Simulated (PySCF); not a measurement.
Timings for C5H9: ωB97X and PBE0

C5H9 (SMILES C[C+]=CCC) has 14 atoms, and is taken here with a charge of +1 and with spin multiplicity 1. An NMR calculation at the PBE0/pcSseg-1 level (130 basis functions) took 10 s in PySCF, on 1 thread of an Arm Neoverse V1. Every run below took under a minute.

Neighbour distances: C–C 1.27 to 1.52 Å, C–H 1.10 to 1.12 Å. NMR calculation, run with PySCF 2.14.0 (with in-house routines). Settings: pcSseg-1 (130 functions); density fitting. PBE0 took 10 s on 1 thread of an Arm Neoverse V1. Result: mean C shielding 84.6 ppm, mean H shielding 27.54 ppm, HOMO–LUMO gap 5.09 eV.

The geometry is the same as above. Single point, computed with PySCF 2.14.0 (with in-house routines). Settings: def2-TZVP (209 functions); density fitting. ωB97X-D3(BJ) took 11 s on 1 thread of an Arm Neoverse V1. Result: energy −195.77055 hartree, HOMO–LUMO gap 9.84 eV.

Times are wall-clock times, each measured once on a host shared with other jobs, which makes it rough. The results hold for the settings shown, and need not be converged.
